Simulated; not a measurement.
# The cost of calculations on C33H17F3OS6

C33H17F3OS6 (SMILES COc1ccc(-c2cc3sc(-c4cc5sc(-c6cc7sc(-c8ccc(C(F)=C(F)F)cc8)cc7s6)cc5s4)cc3s2)cc1) has 60 atoms, and is taken here as neutral and with spin multiplicity 1. A run at the PBE0-D4/def2-TZVP level (1471 basis functions) finished in 23 s, on one NVIDIA H100 GPU and 5 threads of an AMD EPYC 7R13 (Zen 3), building on an earlier run.

Neighbour distances include: C–S 1.74 to 1.77 Å, C–F 1.32 to 1.35 Å, C–O 1.36 to 1.42 Å, C–C 1.36 to 1.46 Å. Single points, run with an electronic-structure code. Settings: def2-TZVP (1471 functions); no search from other starts; density fitting; started from an earlier run. Each run used one NVIDIA H100 GPU and 5 threads of an AMD EPYC 7R13 (Zen 3).

| Method | Energy (hartree) | HOMO–LUMO gap (eV) | Dipole (D) | Wall time | Notes |
| --- | --- | --- | --- | --- | --- |
| PBE-D4 | −4029.48495 | 1.49 | – | 20 s |  |
| r²SCAN-D4 | −4031.33661 | 1.60 | 5.11 | 30 s | also forces |
| PBE0-D4 | −4029.71575 | 2.67 | – | 23 s |  |

No ratio to PBE-D4 is drawn for r²SCAN-D4 or PBE0-D4, because of different settings or a start from an earlier run.

The PBE0-D4 run was launched with `dft run in.yaml --threads 5 --pin off --events-out ev --progress --plain --max-ram 66560MiB --backend cuda --devices 0, --max-vram 37GiB`.

Times are wall-clock times, each measured once on a host shared with other jobs, which makes it rough. Other jobs may have used the GPU too. The program was a development build of December 2026, and later builds may differ in speed. The results hold for the settings shown, and need not be converged.
